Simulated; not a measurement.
Timings for C4H4O5: HF and r²SCAN

C4H4O5 (SMILES O=CC1OCOC(=O)O1) has 13 atoms, and is taken here as neutral and with spin multiplicity 1. A run at the r²SCAN-D4/def2-SVP level (146 basis functions) took 2.2 s, on 4 threads of an Arm Neoverse V1.

Neighbour distances: C–O 1.19 to 1.42 Å, C–C 1.54 Å, C–H 1.09 to 1.11 Å. Single points, computed with an electronic-structure code. Hardware for each run: 4 threads of an Arm Neoverse V1.

Method     Basis                     Energy (hartree)  Wall time  Notes
r²SCAN-D4  def2-SVP (146 functions)  −530.25874        2.2 s      no search from other starts
HF         STO-3G (49 functions)     −521.13401        0.24 s

No ratio is drawn from the two times, since the runs differ in settings.

The r²SCAN-D4/def2-SVP run was launched with:
    dft run input.yaml --threads 4 --pin off --max-ram 7830MiB --events-out events.jsonl --progress --plain --runs-dir runs

Times are wall-clock times, each measured once on a shared host, where other jobs can slow it. The program was a development build of December 2026, and later builds may differ in speed. Unless noted, its times include a search for a lower state from other starts. Results belong to these settings; their convergence is not shown here.
